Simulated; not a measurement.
# Cd16Ge16P32F: results and run times by method

The system is a supercell of composition Cd16Ge16P32F. A run at the HSE06 level (65 atoms, 1×1×1 shifted k mesh) finished in 1.7 min, on one NVIDIA GB300 GPU and 8 threads of an Arm Neoverse V2. Every run below took under five minutes.

Cell: 65 atoms, edges of 11.427, 11.427 and 10.838 Å, angles of 90°, 21.77 Å³ per atom. Single point with forces, populations and analysis of states, computed with an electronic-structure code. Settings: plane waves to 420 eV with PAW; a 1×1×1 shifted k mesh; spin-polarised; symmetry off. HSE06 took 1.7 min on one NVIDIA GB300 GPU and 8 threads of an Arm Neoverse V2. Result: gap 1.07 eV, largest force 0.301 eV/Å, net moment 1.00 μB.

Starting cell: 65 atoms, edges of 11.427, 11.427 and 10.838 Å, angles of 90°, 21.77 Å³ per atom. Its atoms' positions may differ from those above. Relaxation of the atoms, computed with an electronic-structure code. Further output: populations. Settings: plane waves to 420 eV with PAW; a 1×1×1 shifted k mesh; spin-polarised; symmetry off. PBEsol took 66 s on one NVIDIA GB300 GPU and 8 threads of an Arm Neoverse V2. Result: gap 0.35 eV, net moment 1.00 μB.

The HSE06 run was launched with `dft run in.yaml --threads 8 --pin off --max-ram 118750MiB --runs-dir r --events-out ev --progress --plain --backend cuda --devices 0,`.

Each time is the wall time of a single run on a host shared with other jobs, which makes it rough. Other jobs may have used the GPU too. The times of the program are those of a development build of December 2026. With spin, its times can include a search for a lower state. Gaps lie between the cell's highest filled and lowest empty level on the k mesh. Results belong to these settings; their convergence is not shown here.
